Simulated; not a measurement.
# Timings for GaNH4SCl2: HF and B3LYP

GaNH4SCl2 has 9 atoms, and is taken here as neutral and with spin multiplicity 1. A geometry optimisation at the B3LYP-D4/def2-SVP level (120 basis functions) finished in 32 s, on 4 threads of an Intel Xeon Platinum 8259CL (Cascade Lake). Every run below took under a minute.

Neighbour distances at the start: Ga–Cl 2.15 Å, Ga–S 2.26 Å, S–H 1.35 Å, N–H 1.02 to 1.04 Å. No bond of normal length joins GaHSCl2 and NH3, which come within 2.61 Å. Geometry optimisation, computed with an electronic-structure code. Settings: def2-SVP (120 functions). B3LYP-D4 took 32 s on 4 threads of an Intel Xeon Platinum 8259CL (Cascade Lake). Result: energy −3300.20534 hartree, dipole 5.96 D.

Neighbour distances at the start: Ga–Cl 2.14 Å, Ga–S 2.25 Å, S–H 1.34 Å, N–H 1.00 to 1.03 Å. No bond of normal length joins GaHSCl2 and NH3, which come within 2.61 Å. Geometry optimisation, computed with an electronic-structure code. Settings: def2-SVP (120 functions). HF took 10 s on 2 threads of an AMD EPYC 9R45 (Zen 5). Result: energy −3296.06322 hartree, dipole 6.40 D.

The B3LYP-D4 run was launched with `dft run input.yaml --threads 4 --pin off --max-ram 5120MiB --backend cpu --events-out ev --progress --plain --runs-dir out`.

Times are wall-clock times, each measured once on a host shared with other jobs, which makes it rough. The program was a development build of December 2026, and later builds may differ in speed. Unless noted, its times include a search for a lower state from other starts. The results hold for the settings shown, and need not be converged.
